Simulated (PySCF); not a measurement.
# The cost of calculations on C5H9F

C5H9F (SMILES CC=CC(C)F) has 15 atoms, and is taken here as neutral and with spin multiplicity 1. An NMR calculation at the CAM-B3LYP/pcSseg-1 level (147 basis functions) took 15 s in PySCF, on 1 thread of an AMD EPYC 7B13 (Zen 3). Every run below took under a minute.

Neighbour distances: C–F 1.38 Å, C–C 1.32 to 1.53 Å, C–H 1.08 to 1.10 Å. Single points, computed with PySCF 2.14.0 (with in-house routines). Settings: density fitting. Hardware for each run: 1 thread of an AMD EPYC 7B13 (Zen 3).

| Method | Basis | Energy (hartree) | HOMO–LUMO gap (eV) | Dipole (D) | Wall time | Notes |
| --- | --- | --- | --- | --- | --- | --- |
| BP86 | pcseg-1 (129 functions) | −295.70980 | 5.57 | 1.59 | 9.8 s |  |
| r²SCAN | def2-TZVP (240 functions) | −295.72840 | 5.97 | 2.15 | 18 s | continuum solvent, dimethylsulfoxide |

No cost ratio is given, since the runs differ in settings.

The geometry is the same as above. NMR calculation, computed with PySCF 2.14.0 (with in-house routines). Settings: pcSseg-1 (147 functions); density fitting; continuum solvent, dimethylsulfoxide. CAM-B3LYP took 15 s on 1 thread of an AMD EPYC 7B13 (Zen 3). Result: mean C shielding 101.8 ppm, mean H shielding 28.69 ppm, HOMO–LUMO gap 10.26 eV.

Times are wall-clock times, each measured once on a shared host, where other jobs can slow it. The results hold for the settings shown, and need not be converged.
